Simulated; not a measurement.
# What LDA and RPA@HF cost for GaSnAsH6O

GaSnAsH6O has 10 atoms, and is taken here with a charge of +1 and with spin multiplicity 2. A run at the RPA@HF/def2-TZVP level (213 basis functions) needed 46 s, on 4 threads of an AMD EPYC 9R14 (Zen 4). Every run below took under a minute.

Neighbour distances include: Ga–Sn 2.62 Å, Ga–As 2.42 Å, Sn–O 1.98 Å, Sn–H 1.72 Å. Single points, computed with an electronic-structure code. Settings: unrestricted. Hardware for each run: 4 threads of an AMD EPYC 9R14 (Zen 4).
- LDA (x2c-TZVPPall, 271 functions): 19 s; energy −10446.57931 hartree
- BLYP (def2-TZVPD, 258 functions; density fitting; scalar-relativistic; core potential; also forces): 14 s; energy −4488.22440 hartree
- LC-ωPBE (x2c-TZVPPall, 271 functions; also forces): 12 s; energy −10458.92193 hartree

No ratio to LDA/x2c-TZVPPall is drawn for LC-ωPBE/x2c-TZVPPall, since the runs differ in settings.

Another geometry was used too. Neighbour distances include: Ga–Sn 2.94 Å, Ga–As 2.71 Å, Sn–O 2.22 Å, Sn–H 1.93 Å. The geometry need not be a minimum. Single point, computed with an electronic-structure code. Settings: def2-TZVP (213 functions); unrestricted; density fitting; core potential. RPA@HF (no frozen orbitals) took 46 s on 4 threads of an AMD EPYC 9R14 (Zen 4). Result: energy −4450.27902 hartree, correlation energy −1.45541 hartree.

The RPA@HF/def2-TZVP run was launched with `dft run in.yaml --threads 4 --pin off --events-out ev --progress --plain --max-ram 10444MiB`.

Each time is the wall time of a single run on a shared host, where other jobs can slow it. The times of the program are those of a development build of December 2026. Unless noted, its times include a search for a lower state from other starts. Results belong to these settings; their convergence is not shown here.
